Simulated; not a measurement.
# C2H8FNOSi at 11 levels of theory: results, times and hardware

C2H8FNOSi (SMILES CN[SiH](F)OC) has 14 atoms, and is taken here as neutral and with spin multiplicity 1. A run at the CCSD(T)/def2-TZVPP level (309 basis functions) took 15 s, on one NVIDIA H100 GPU and 2 threads of an AMD EPYC 7R13 (Zen 3).

Neighbour distances include: Si–F 1.60 Å, Si–O 1.63 Å, Si–N 1.68 Å, C–O 1.41 Å. Single points, run with an electronic-structure code. Each one ran with one NVIDIA H100 GPU and 2 threads of an AMD EPYC 7R13 (Zen 3).

| Method | Basis | Energy (hartree) | Correlation energy (hartree) | HOMO–LUMO gap (eV) | Dipole (D) | Wall time | Notes |
| --- | --- | --- | --- | --- | --- | --- | --- |
| BLYP-D4 | def2-TZVPP (309 functions) | −600.54548 | – | 5.84 | – | 4.0 s |  |
| revPBE-D4 | def2-TZVPP (309 functions) | −600.47186 | – | 5.96 | – | 4.8 s |  |
| B97M-V | def2-TZVPP (309 functions) | −600.47297 | – | 6.52 | – | 8.0 s |  |
| r²SCAN-D4 | def2-TZVPP (309 functions) | −600.43259 | – | 6.77 | 1.01 | 6.0 s | also forces |
| BHLYP-D4 | def2-TZVPP (309 functions) | −600.47704 | – | 10.19 | – | 7.0 s |  |
| HSE06-D4 | def2-TZVPP (309 functions) | −600.13828 | – | 7.40 | – | 6.5 s |  |
| PBE0-D4 | def2-TZVPP (309 functions) | −600.16072 | – | 8.18 | – | 5.0 s |  |
| PBE-QIDH | def2-TZVPP (309 functions) | −600.03423 | – | – | – | 8.5 s | 10 frozen orbitals |
| MP2 | def2-QZVPP (595 functions) | −599.64563 | −1.25464 | – | – | 13 s | 10 frozen orbitals |
| RPA@PBE | def2-TZVPP (309 functions) | −600.16336 | −1.86894 | – | – | 9.0 s | 10 frozen orbitals |
| CCSD(T) | def2-TZVPP (309 functions) | −599.61436 | −1.24843 | – | – | 15 s | 10 frozen orbitals |

No ratio to BLYP-D4/def2-TZVPP is drawn for the higher levels, because of different settings or a GPU on a shared host.

The CCSD(T)/def2-TZVPP run was launched with `dft run in.yaml --threads 2 --pin off --events-out ev --progress --plain --max-ram 32768MiB --backend cuda --devices 0, --max-vram 18GiB`.

Times are wall-clock times, each measured once on a shared host, where other jobs can slow it. Other jobs may have used the GPU too. The program was a development build of December 2026, and later builds may differ in speed. Unless noted, its times include a search for a lower state from other starts. The results hold for the settings shown, and need not be converged.
